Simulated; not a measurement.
# Si3H5F2: results and run times by method

Si3H5F2 (SMILES F[SiH2][Si+](F)[SiH3]) has 10 atoms, and is taken here with a charge of +1 and with spin multiplicity 1. A run at the CCSD(T)/def2-SVP level (107 basis functions) finished in 11 s, on 2 threads of an Intel Xeon Platinum 8259CL (Cascade Lake).

Neighbour distances: Si–Si 2.39 to 2.41 Å, Si–F 1.60 to 1.62 Å, Si–H 1.48 to 1.49 Å. Single points, computed with an electronic-structure code. Hardware for each run: 2 threads of an Intel Xeon Platinum 8259CL (Cascade Lake).
- MP2 (def2-TZVPP, 258 functions; 17 frozen orbitals): 7.5 s; energy −1069.36924 hartree, correlation energy −0.82927 hartree
- CCSD(T) (def2-SVP, 107 functions; 17 frozen orbitals): 11 s; energy −1068.66230 hartree, correlation energy −0.70589 hartree

No ratio is drawn from the two times, since the runs differ in settings.

Another geometry was used too. Neighbour distances: Si–Si 2.37 to 2.40 Å, Si–F 1.60 to 1.61 Å, Si–H 1.46 to 1.47 Å. Single point, computed with an electronic-structure code. Settings: def2-SVP (107 functions); no search from other starts. r²SCAN-D4 took 3.3 s on 2 threads of an Intel Xeon Platinum 8259CL (Cascade Lake). Result: energy −1070.34272 hartree, HOMO–LUMO gap 3.02 eV.

The CCSD(T)/def2-SVP run was launched with `dft run input.yaml --threads 2 --pin off --max-ram 4350MiB --events-out events.jsonl --progress --plain --runs-dir runs`.

Times are wall-clock times, each measured once on a host shared with other jobs, which makes it rough. The times of the program are those of a development build of December 2026. Unless noted, its times include a search for a lower state from other starts. Results belong to these settings; their convergence is not shown here.
